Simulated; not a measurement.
Si2N2H2: results and run times by method

Si2N2H2 (SMILES [NH2+]=[Si]=[N+]=[Si-2]) has 6 atoms, and is taken here as neutral and with spin multiplicity 3, which need not be its ground state. A run at the PBE0/def2-TZVPD level (178 basis functions) needed 12 s, on 1 thread of an Intel Xeon at 2.7 GHz.

Neighbour distances: Si–N 1.58 to 1.75 Å, N–H 1.02 Å. Single point, run with an electronic-structure code. Settings: def2-TZVPD (178 functions); unrestricted. PBE0 took 12 s on 1 thread of an Intel Xeon at 2.7 GHz. Result: energy −689.31252 hartree.

Another geometry was used too. Neighbour distances: Si–N 1.60 to 1.72 Å, N–H 1.01 Å. Single point, run with an electronic-structure code. Settings: def2-SVP (74 functions); unrestricted; no search from other starts. r²SCAN-D4 took 3.9 s on 1 thread of an Intel Xeon at 2.7 GHz. Result: energy −689.24027 hartree.

The PBE0/def2-TZVPD run was launched with:
    dft run input.yaml --threads 1 --pin off --max-ram 2610MiB --events-out events.jsonl --progress --plain --runs-dir runs

Each time is the wall time of a single run on a shared host, where other jobs can slow it. The program was a development build of December 2026, and later builds may differ in speed. Unless noted, its times include a search for a lower state from other starts. Results belong to these settings; their convergence is not shown here.
